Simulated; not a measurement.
# How long does CCSD(T) take for CHF2N?

CHF2N has 5 atoms, and is taken here with a charge of +1 and with spin multiplicity 2. A run at the CCSD(T)/def2-TZVPP level (138 basis functions) took 2.2 min, on 2 threads of an Arm Neoverse N1.

Neighbour distances: C–F 1.30 to 1.32 Å, C–N 1.24 Å, N–H 1.01 Å. Single points, run with an electronic-structure code. Settings: unrestricted. Each one ran with 2 threads of an Arm Neoverse N1.

| Method | Basis | Energy (hartree) | Correlation energy (hartree) | Wall time | Notes |
| --- | --- | --- | --- | --- | --- |
| PBE-D4 | def2-TZVPP (138 functions) | −292.52596 | – | 13 s |  |
| r²SCAN-D4 | def2-TZVPP (138 functions) | −292.68518 | – | 25 s |  |
| B3LYP-D4 | def2-TZVPP (138 functions) | −292.80950 | – | 22 s |  |
| PBE0-D4 | def2-TZVPP (138 functions) | −292.51627 | – | 13 s |  |
| ωB97M-V | def2-TZVPP (138 functions) | −292.73233 | – | 73 s |  |
| B2PLYP | def2-TZVPP (138 functions) | −292.62932 | – | 15 s | 4 frozen orbitals |
| MP2 | def2-QZVPP (258 functions) | −292.35709 | −0.86016 | 46 s | 4 frozen orbitals |
| CCSD(T) | def2-TZVPP (138 functions) | −292.32110 | −0.83680 | 2.2 min | 4 frozen orbitals |

No ratio to PBE-D4/def2-TZVPP is drawn for the higher levels, because of different settings or searches for a lower state.

The CCSD(T)/def2-TZVPP run was launched with `dft run in.yaml --threads 2 --pin off --events-out ev --progress --plain --max-ram 4352MiB`.

Each time is the wall time of a single run on a shared host, where other jobs can slow it. The times of the program are those of a development build of December 2026. Unless noted, its times include a search for a lower state from other starts. Results belong to these settings; their convergence is not shown here.
